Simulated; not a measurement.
# What PBE and HSE06 cost for Sc

The system is a periodic cell of composition Sc. A run at the HSE06 level (1 atom, 1×1×1 k mesh) needed 21 s, on 4 threads of an Arm Neoverse V2.

Cell: 1 atom, edges of 14.000, 14.400 and 14.800 Å, angles of 90°. Single points, computed with an electronic-structure code. Settings: a 1×1×1 k mesh; spin-polarised; symmetry off. Each run used 4 threads of an Arm Neoverse V2.

| Method | Basis | Gap (eV) | Net moment (μB) | Wall time | Notes |
| --- | --- | --- | --- | --- | --- |
| LDA | PAW (another set), 420 eV | none | 1.00 | 27 s | also fields on a grid |
| PBE | PAW (another set), 420 eV | 0.53 | 1.00 | 26 s |  |
| r²SCAN | PAW (another set), 500 eV | 1.33 | 1.00 | 14 min |  |
| HSE06 | PAW (another set), 420 eV | 2.15 | 1.00 | 21 s | also fields on a grid |
| PBE0 | PAW (another set), 420 eV | 2.93 | 1.00 | 19 s | also fields on a grid |

No ratio to PBE is drawn for r²SCAN, HSE06 or PBE0, since the runs differ in settings. The gap is 1.62 eV wider with HSE06 than with PBE.

The HSE06 run was launched with `dft run input.yaml --threads 4 --pin off --max-ram 10240MiB --backend cpu --events-out ev --progress --plain --runs-dir out`.

Times are wall-clock times, each measured once on a shared host, where other jobs can slow it. The times of the program are those of a development build of December 2026. With spin, its times can include a search for a lower state. Gaps lie between the cell's highest filled and lowest empty level on the k mesh. Results belong to these settings; their convergence is not shown here.
